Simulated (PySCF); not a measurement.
# What PBE0 and B3LYP cost for C6H15O2PSi

C6H15O2PSi (SMILES COC1CC([SiH3])CC[PH]1=O) has 25 atoms, and is taken here as neutral and with spin multiplicity 1. An NMR calculation at the B3LYP/pcSseg-1 level (259 basis functions) finished in 1.8 min in PySCF, on 1 thread of an Arm Neoverse N1. Every run below took under five minutes.

Neighbour distances include: P–O 1.50 Å, C–P 1.82 to 1.84 Å, Si–C 1.89 Å, C–O 1.40 Å. NMR calculations, run with PySCF 2.14.0 (with in-house routines). Settings: pcSseg-1 (259 functions); density fitting. Each one ran with 1 thread of an Arm Neoverse N1.

| Method | Mean C shielding (ppm) | Mean H shielding (ppm) | HOMO–LUMO gap (eV) | Wall time | Notes |
| --- | --- | --- | --- | --- | --- |
| B3LYP | 140.8 | 28.54 | 7.43 | 1.8 min |  |
| PBE0 | 147.9 | 28.32 | 8.23 | 1.9 min | continuum solvent, water |

No ratio is drawn from the two times, since the runs differ in settings.

Each time is the wall time of a single run on a shared host, where other jobs can slow it. Results belong to these settings; their convergence is not shown here.
